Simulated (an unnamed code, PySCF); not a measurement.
# How long does CCSD(T) take for C2H4OZn?

C2H4OZn has 8 atoms, and is taken here as neutral and with spin multiplicity 1. A run at the CCSD(T)/def2-TZVPP level (213 basis functions) needed 94 s in the unnamed code, on 2 threads of an Intel Xeon Platinum 8375C (Ice Lake).

Neighbour distances include: Zn–O 1.87 Å, Zn–C 2.01 to 2.31 Å, C–O 1.42 Å, C–C 1.55 Å. Single points, computed with the unnamed code. Each run used 2 threads of an Intel Xeon Platinum 8375C (Ice Lake).

| Method | Basis | Energy (hartree) | Correlation energy (hartree) | HOMO–LUMO gap (eV) | Dipole (D) | Wall time | Notes |
| --- | --- | --- | --- | --- | --- | --- | --- |
| BLYP-D4 | def2-TZVPP (213 functions) | −1933.28465 | – | 1.77 | – | 3.0 s |  |
| revPBE-D4 | def2-TZVPP (213 functions) | −1933.08884 | – | 1.83 | – | 2.6 s |  |
| B97M-V | def2-TZVPP (213 functions) | −1932.85576 | – | 2.10 | – | 9.5 s |  |
| r²SCAN-D4 | def2-TZVPP (213 functions) | −1933.13577 | – | 2.19 | 2.94 | 6.0 s | also forces |
| CAM-B3LYP-D4 | def2-TZVPP (213 functions) | −1933.27588 | – | 6.20 | – | 4.4 s |  |
| HSE06-D4 | def2-TZVPP (213 functions) | −1932.80083 | – | 3.17 | – | 4.1 s |  |
| PBE0-D4 | def2-TZVPP (213 functions) | −1932.81043 | – | 3.94 | – | 4.1 s |  |
| B2PLYP | def2-TZVPP (213 functions) | −1932.83223 | – | – | – | 8.0 s | 12 frozen orbitals |
| MP2 | def2-QZVPP (391 functions) | −1931.92388 | −1.17090 | – | – | 27 s | 12 frozen orbitals |
| RPA@PBE | def2-TZVPP (213 functions) | −1932.19949 | −1.57089 | – | – | 7.0 s | 12 frozen orbitals |
| CCSD(T) | def2-TZVPP (213 functions) | −1931.80871 | −1.10526 | – | – | 94 s | 12 frozen orbitals |

With matching settings and hardware, B2PLYP/def2-TZVPP took about 2.7 times as long as BLYP-D4/def2-TZVPP, RPA@PBE/def2-TZVPP about 2.3 times and CCSD(T)/def2-TZVPP about 31 times. No ratio to BLYP-D4/def2-TZVPP is drawn for r²SCAN-D4/def2-TZVPP or MP2/def2-QZVPP, since the runs differ in settings.

Another geometry was used too. Neighbour distances include: Zn–O 1.85 Å, Zn–C 2.04 to 2.30 Å, C–O 1.38 Å, C–C 1.52 Å. Single points with forces, run with PySCF 2.14.0. Each one ran with 1 thread of an Intel Xeon at 2.5 GHz (Skylake/Cascade Lake).

| Method | Basis | Energy (hartree) | HOMO–LUMO gap (eV) | Dipole (D) |
| --- | --- | --- | --- | --- |
| BLYP | cc-pVDZ (105 functions) | −1933.24236 | 1.65 | 2.06 |
| HF | def2-SVP (93 functions) | −1930.27329 | 9.10 | 4.68 |
| PBE0 | def2-SVP (93 functions) | −1932.36580 | 3.74 | 3.35 |

The CCSD(T)/def2-TZVPP run was launched with `dft run in.yaml --threads 2 --pin off --events-out ev --progress --plain --max-ram 4352MiB`.

Each time is the wall time of a single run on a host shared with other jobs, which makes it rough. The times of the unnamed code are those of a development build of December 2026. Unless noted, its times include a search for a lower state from other starts. Results belong to these settings; their convergence is not shown here.
